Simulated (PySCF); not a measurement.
# C4H8GeOSi at 2 levels of theory: results, times and hardware

C4H8GeOSi (SMILES CC(=O)[SiH2]C#[C][GeH3]) has 15 atoms, and is taken here as neutral and with spin multiplicity 1. An NMR calculation at the PBE0/pcSseg-1 level (190 basis functions) finished in 26 s in PySCF, on 1 thread of an Arm Neoverse V1. Every run below took under a minute.

Neighbour distances include: Ge–C 1.89 Å, Si–C 1.85 to 1.93 Å, C–O 1.21 Å, C–C 1.21 to 1.50 Å. NMR calculations, computed with PySCF 2.14.0 (with in-house routines). Settings: pcSseg-1 (190 functions); density fitting. Hardware for each run: 1 thread of an Arm Neoverse V1.
- OPBE (continuum solvent, methanol): 20 s; mean C shielding 63.1 ppm, mean H shielding 27.93 ppm, HOMO–LUMO gap 3.26 eV
- PBE0: 26 s; mean C shielding 57.4 ppm, mean H shielding 28.13 ppm, HOMO–LUMO gap 5.63 eV

No ratio is drawn from the two times, since the runs differ in settings.

Each time is the wall time of a single run on a shared host, where other jobs can slow it. The results hold for the settings shown, and need not be converged.
